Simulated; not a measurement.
# The cost of calculations on BaHfO3

The system is a periodic cell of composition BaHfO3. A run at the HSE06 level (135 atoms, 1×1×1 shifted k mesh) needed 4.3 min, on one NVIDIA GB300 GPU and 8 threads of an Arm Neoverse V2.

Cell: 135 atoms, space group Pm-3m, edges of 12.473 Å, angles of 90°, 14.37 Å³ per atom. Single points with forces, populations and analysis of states, computed with an electronic-structure code. Settings: a 1×1×1 shifted k mesh; no spin polarisation; symmetry off. Each run used one NVIDIA GB300 GPU and 8 threads of an Arm Neoverse V2.
- PBEsol (plane waves to 420 eV with PAW; also stress): 41 s; gap 4.00 eV
- r²SCAN (plane waves to 500 eV with PAW): 63 s; gap 4.64 eV
- HSE06 (plane waves to 420 eV with PAW): 4.3 min; gap 5.65 eV

No ratio to PBEsol is drawn for r²SCAN or HSE06, since the runs differ in settings. From PBEsol to HSE06 the gap goes from 4.00 to 5.65 eV.

Times are wall-clock times, each measured once on a shared host, where other jobs can slow it. Other jobs may have used the GPU too. The times of the program are those of a development build of December 2026. Gaps are read on the k mesh, which can miss the band edges. The results hold for the settings shown, and need not be converged.
